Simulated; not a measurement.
# How long does CCSD(T) take for Rb3?

Rb3 has 3 atoms, and is taken here with a charge of −1 and with spin multiplicity 5, which need not be its ground state. A run at the CCSD(T)/def2-TZVPPD level (120 basis functions) finished in 7.0 s, on 4 threads of an Intel Xeon 6975P-C (Granite Rapids), building on an earlier run. Every run below took under a minute.

No bond of normal length joins Rb, Rb and Rb, which come within 6.02 Å. Single points, computed with an electronic-structure code. Settings: unrestricted; core potential; started from an earlier run. Each one ran with 4 threads of an Intel Xeon 6975P-C (Granite Rapids).

| Method | Basis | Energy (hartree) | Correlation energy (hartree) | Wall time | Notes |
| --- | --- | --- | --- | --- | --- |
| PBE | def2-TZVPD (99 functions) | −72.26227 | – | 2.5 s | no search from other starts |
| revPBE | def2-TZVPD (99 functions) | −72.34428 | – | 2.4 s | no search from other starts |
| r²SCAN | def2-TZVPD (99 functions) | −72.30506 | – | 4.4 s | no search from other starts |
| HF | def2-TZVPD (99 functions) | −71.41894 | – | 0.50 s | no search from other starts |
| B3LYP | def2-TZVPD (99 functions) | −72.30346 | – | 2.6 s | no search from other starts |
| PBE0 | def2-TZVPD (99 functions) | −72.26200 | – | 13 s |  |
| r²SCAN0 | def2-TZVPD (99 functions) | −72.26351 | – | 4.6 s | no search from other starts |
| B2PLYP | def2-TZVPD (99 functions) | −72.00560 | – | 2.3 s | no frozen orbitals; no search from other starts |
| MP2 | def2-TZVPD (99 functions) | −71.62201 | −0.20306 | 0.35 s | no frozen orbitals; no search from other starts |
| RPA@PBE | def2-TZVPD (99 functions) | −71.78680 | −0.38041 | 3.0 s | no frozen orbitals; no search from other starts |
| CCSD(T) | def2-TZVPPD (120 functions) | −71.74305 | −0.32407 | 7.0 s | no frozen orbitals; no search from other starts |

No ratio to PBE/def2-TZVPD is drawn for the higher levels, because of different settings or a start from an earlier run. The highest filled level lies above zero in at least one run, where the extra charge is then held only by the finite basis.

The CCSD(T)/def2-TZVPPD run was launched with `dft run in.yaml --threads 4 --pin off --events-out ev --progress --plain --max-ram 3916MiB`.

Times are wall-clock times, each measured once on a shared host, where other jobs can slow it. The program was a development build of December 2026, and later builds may differ in speed. Unless noted, its times include a search for a lower state from other starts. The results hold for the settings shown, and need not be converged.
